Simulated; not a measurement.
# The cost of calculations on AlSi2NH8S

AlSi2NH8S has 13 atoms, and is taken here as neutral and with spin multiplicity 1. A run at the CCSD(T)/def2-TZVPP level (311 basis functions) took 3.1 min, on 4 threads of an Intel Xeon 6975P-C (Granite Rapids). Every run below took under five minutes.

Neighbour distances include: Si–S 2.09 Å, Al–S 2.27 Å, Al–Si 2.44 to 2.69 Å, Si–N 1.73 Å. Single points, run with an electronic-structure code. Hardware for each run: 4 threads of an Intel Xeon 6975P-C (Granite Rapids).

| Method | Basis | Energy (hartree) | Correlation energy (hartree) | HOMO–LUMO gap (eV) | Dipole (D) | Wall time | Notes |
| --- | --- | --- | --- | --- | --- | --- | --- |
| PBE-D4 | def2-TZVPP (311 functions) | −1278.63906 | – | 3.88 | 1.47 | 2.4 s | also forces |
| r²SCAN-D4 | def2-TZVPP (311 functions) | −1279.17962 | – | 4.40 | 1.52 | 4.0 s | also forces |
| B3LYP-D4 | def2-TZVPP (311 functions) | −1279.42254 | – | 5.46 | 1.41 | 5.0 s | also forces |
| PBE0-D4 | def2-TZVPP (311 functions) | −1278.76174 | – | 5.80 | – | 3.2 s |  |
| ωB97X-V | def2-TZVPP (311 functions) | −1279.10741 | – | 9.98 | – | 7.0 s |  |
| B2PLYP | def2-TZVPP (311 functions) | −1278.77636 | – | – | – | 5.5 s | 21 frozen orbitals |
| MP2 | def2-QZVPP (577 functions) | −1277.39231 | −0.78411 | – | – | 26 s | 21 frozen orbitals |
| CCSD(T) | def2-TZVPP (311 functions) | −1277.39999 | −0.83069 | – | – | 3.1 min | 21 frozen orbitals |

On like hardware and at like settings, r²SCAN-D4/def2-TZVPP took about 1.7 times as long as PBE-D4/def2-TZVPP, and B3LYP-D4/def2-TZVPP about 2.1 times. No ratio to PBE-D4/def2-TZVPP is drawn for the other higher levels, since the runs differ in settings.

The CCSD(T)/def2-TZVPP run was launched with `dft run in.yaml --threads 4 --pin off --events-out ev --progress --plain --max-ram 10444MiB`.

Each time is the wall time of a single run on a host shared with other jobs, which makes it rough. The times of the program are those of a development build of December 2026. Unless noted, its times include a search for a lower state from other starts. The results hold for the settings shown, and need not be converged.
